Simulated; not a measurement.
# Timings for C7H7CaO: PBE, MP2 and more

C7H7CaO (SMILES Cc1cccc([O][Ca])c1) has 16 atoms, and is taken here as neutral and with spin multiplicity 2. A run at the MP2/def2-TZVPPD level took 57 s, on 8 threads of an Intel Xeon 6975P-C (Granite Rapids).

Neighbour distances: Ca–O 2.00 Å, C–O 1.33 Å, C–C 1.38 to 1.50 Å, C–H 1.08 to 1.09 Å. Single points, computed with an electronic-structure code. Settings: def2-TZVPPD; unrestricted. Each run used 8 threads of an Intel Xeon 6975P-C (Granite Rapids).

| Method | Energy (hartree) | Correlation energy (hartree) | Wall time | Notes |
| --- | --- | --- | --- | --- |
| LDA | −1019.07605 | – | 3.4 s |  |
| PBE | −1023.28692 | – | 5.3 s |  |
| HF | −1020.95886 | – | 89 s |  |
| B3LYP | −1023.96832 | – | 12 s |  |
| CAM-B3LYP | −1023.79389 | – | 17 s |  |
| ωB97X-V | −1023.74493 | – | 23 s |  |
| B2PLYP | −1023.50644 | – | 45 s | 13 frozen orbitals |
| MP2 | −1022.49074 | −1.53186 | 57 s | 13 frozen orbitals |

No ratio to PBE is drawn for the higher levels, because of searches for a lower state. ⟨S²⟩ of the unrestricted determinant reaches 1.02, against 0.75 for a pure spin state.

The MP2 run was launched with `dft run input.yaml --threads 8 --pin off --max-ram 16384MiB --backend cpu --events-out ev --progress --plain --runs-dir out`.

Times are wall-clock times, each measured once on a host shared with other jobs, which makes it rough. The times of the program are those of a development build of December 2026. Unless noted, its times include a search for a lower state from other starts. Results belong to these settings; their convergence is not shown here.
